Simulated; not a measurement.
MoO2Cl2 at 11 levels of theory: results, times and hardware

MoO2Cl2 has 5 atoms, and is taken here with a charge of −1 and with spin multiplicity 2. A run at the CCSD(T)/def2-SVP level (95 basis functions) took 21 s, on 1 thread of an AMD EPYC 9R45 (Zen 5). Every run below took under a minute.

Neighbour distances: Mo–Cl 2.38 Å, Mo–O 1.71 Å. Single points, computed with an electronic-structure code. Settings: def2-SVP (95 functions); unrestricted; core potential. Hardware for each run: 1 thread of an AMD EPYC 9R45 (Zen 5).

Method   Energy (hartree)  Correlation energy (hartree)  Wall time  Notes
PBE      −1138.44027       –                             4.2 s
SVWN5    −1134.80875       –                             1.9 s
r²SCAN   −1138.84421       –                             11 s
HF       −1136.03482       –                             6.6 s
B3LYP    −1138.96625       –                             3.6 s
PBE0-D4  −1138.44841       –                             3.6 s
ωB97M-V  −1138.73608       –                             15 s
B2PLYP   −1138.37115       –                             6.0 s      12 frozen orbitals
MP2      −1137.07431       −1.03949                      6.9 s      12 frozen orbitals
RPA@PBE  −1137.44282       −1.48914                      6.9 s      12 frozen orbitals
CCSD(T)  −1137.09688       −1.06206                      21 s       12 frozen orbitals

No ratio to PBE is drawn for the higher levels, because of different settings or searches for a lower state. MP2 gives 98 % of the correlation energy of CCSD(T).

The CCSD(T) run was launched with:
    dft run in.yaml --threads 1 --pin off --max-ram 3480MiB --events-out events.jsonl --progress --plain --runs-dir runs

Times are wall-clock times, each measured once on a shared host, where other jobs can slow it. The times of the program are those of a development build of December 2026. Unless noted, its times include a search for a lower state from other starts. The results hold for the settings shown, and need not be converged.
